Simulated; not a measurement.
# The cost of calculations on Cd6O6

Cd6O6 has 12 atoms, and is taken here as neutral and with spin multiplicity 1. A run at the RPA@PBE/def2-SVP level (270 basis functions) needed 33 s, on 4 threads of an Arm Neoverse V1, building on an earlier run. Every run below took under a minute.

Neighbour distances: Cd–Cd 3.02 to 3.37 Å, Cd–O 2.10 to 2.29 Å. Single points, run with an electronic-structure code. Settings: no search from other starts. Each one ran with 4 threads of an Arm Neoverse V1.

| Method | Basis | Energy (hartree) | Correlation energy (hartree) | HOMO–LUMO gap (eV) | Wall time | Notes |
| --- | --- | --- | --- | --- | --- | --- |
| PBE-D4 | def2-SVP (270 functions) | −1456.99389 | – | 1.29 | 8.5 s | core potential; started from an earlier run |
| r²SCAN-D4 | def2-TZVP (426 functions) | −1458.33511 | – | 1.70 | 33 s | core potential; started from an earlier run; also forces |
| HF | STO-3G (192 functions) | −32913.00958 | – | 9.85 | 18 s |  |
| B3LYP-D4 | def2-TZVP (426 functions) | −1458.51588 | – | 2.89 | 38 s | core potential; started from an earlier run |
| PBE0-D4 | def2-SVP (270 functions) | −1456.87992 | – | 3.39 | 18 s | core potential; started from an earlier run |
| MP2 | def2-SVP (270 functions) | −1453.17609 | −3.46173 | – | 22 s | 6 frozen orbitals; core potential; started from an earlier run |
| RPA@PBE | def2-SVP (270 functions) | −1454.15891 | −4.73401 | – | 33 s | 6 frozen orbitals; core potential; started from an earlier run |

No ratio to PBE-D4/def2-SVP is drawn for the higher levels, because of different settings or a start from an earlier run.

The RPA@PBE/def2-SVP run was launched with `dft run in.yaml --threads 4 --pin off --events-out ev --progress --plain --max-ram 6963MiB`.

Times are wall-clock times, each measured once on a shared host, where other jobs can slow it. The program was a development build of December 2026, and later builds may differ in speed. The results hold for the settings shown, and need not be converged.
